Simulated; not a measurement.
# Timings for C3H4S: B97M-V and ωB97X-V

C3H4S has 8 atoms, and is taken here with a charge of +1 and with spin multiplicity 2. A run at the ωB97X-V/aug-cc-pVTZ level (280 basis functions) finished in 34 s, on 2 threads of an Arm Neoverse V1. Every run below took under a minute.

Neighbour distances: C–S 1.71 Å, C–C 1.29 to 1.50 Å, S–H 1.34 Å, C–H 1.07 to 1.09 Å. Single point with forces, run with an electronic-structure code. Settings: aug-cc-pVTZ (280 functions); unrestricted. ωB97X-V took 34 s on 2 threads of an Arm Neoverse V1. Result: energy −514.46379 hartree.

Another geometry was used too. Neighbour distances: C–S 1.94 Å, C–C 1.23 to 1.55 Å, S–H 1.31 Å, C–H 0.98 to 1.24 Å. The geometry need not be a minimum. Single point, computed with an electronic-structure code. Settings: aug-pcseg-2 (280 functions); unrestricted; density fitting. B97M-V took 31 s on 2 threads of an Arm Neoverse V1. Result: energy −514.38510 hartree.

The ωB97X-V/aug-cc-pVTZ run was launched with `dft run in.yaml --threads 2 --pin off --events-out ev --progress --plain --max-ram 4352MiB`.

Times are wall-clock times, each measured once on a shared host, where other jobs can slow it. The times of the program are those of a development build of December 2026. Unless noted, its times include a search for a lower state from other starts. Results belong to these settings; their convergence is not shown here.
